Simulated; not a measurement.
# Timings for CuN3H9: PBE, PBE0 and more

CuN3H9 has 13 atoms, and is taken here as neutral and with spin multiplicity 2. A run at the PBE0-D4/def2-TZVP level (192 basis functions) needed 6.0 s, on 4 threads of an Arm Neoverse V1, building on an earlier run. Every run below took under ten seconds.

Neighbour distances: Cu–N 2.04 Å, N–H 1.03 Å. Single points, computed with an electronic-structure code. Settings: def2-TZVP (192 functions); unrestricted; no search from other starts; started from an earlier run. Each run used 4 threads of an Arm Neoverse V1.

| Method | Energy (hartree) | Wall time |
| --- | --- | --- |
| PBE-D4 | −1809.82239 | 3.1 s |
| r²SCAN-D4 | −1810.15350 | 7.0 s |
| PBE0-D4 | −1809.82319 | 6.0 s |

No ratio to PBE-D4 is drawn for r²SCAN-D4 or PBE0-D4, because of a start from an earlier run.

The PBE0-D4 run was launched with `dft run in.yaml --threads 4 --pin off --events-out ev --progress --plain --max-ram 3916MiB`.

Each time is the wall time of a single run on a shared host, where other jobs can slow it. The program was a development build of December 2026, and later builds may differ in speed. The results hold for the settings shown, and need not be converged.
